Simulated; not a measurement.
What PBE and HSE06 cost for PtPdS4

The system is a crystal of composition PtPdS4. A run at the HSE06 level (6 atoms, 6×6×2 k mesh) finished in 18 min, on 1 thread of an Intel Xeon Platinum 8488C (Sapphire Rapids).

Cell: 6 atoms, space group P-3m1, edges of 3.567, 3.567 and 12.891 Å, angles of 90°, 90° and 120°, 23.67 Å³ per atom. Single points with forces, stress, bands on a path, DOS and populations, run with an electronic-structure code. Settings: plane waves to 420 eV with PAW; no spin polarisation. Each one ran with 1 thread of an Intel Xeon Platinum 8488C (Sapphire Rapids).

Method  k mesh   Gap (eV)  Pressure (GPa)  Largest force (eV/Å)  Wall time  Notes
PBE     12×12×2  1.08      0.0             0.001                 1.7 min    also Bader charges
HSE06   6×6×2    1.99      −3.5            0.410                 18 min

No cost ratio is given, since the runs differ in settings.

The HSE06 run was launched with:
    dft run input.yaml --threads 1 --pin off --max-ram 2560MiB --backend cpu --events-out ev --progress --plain --runs-dir out

Each time is the wall time of a single run on a host shared with other jobs, which makes it rough. The times of the program are those of a development build of December 2026. Gaps are read on the k mesh, which can miss the band edges. Results belong to these settings; their convergence is not shown here.
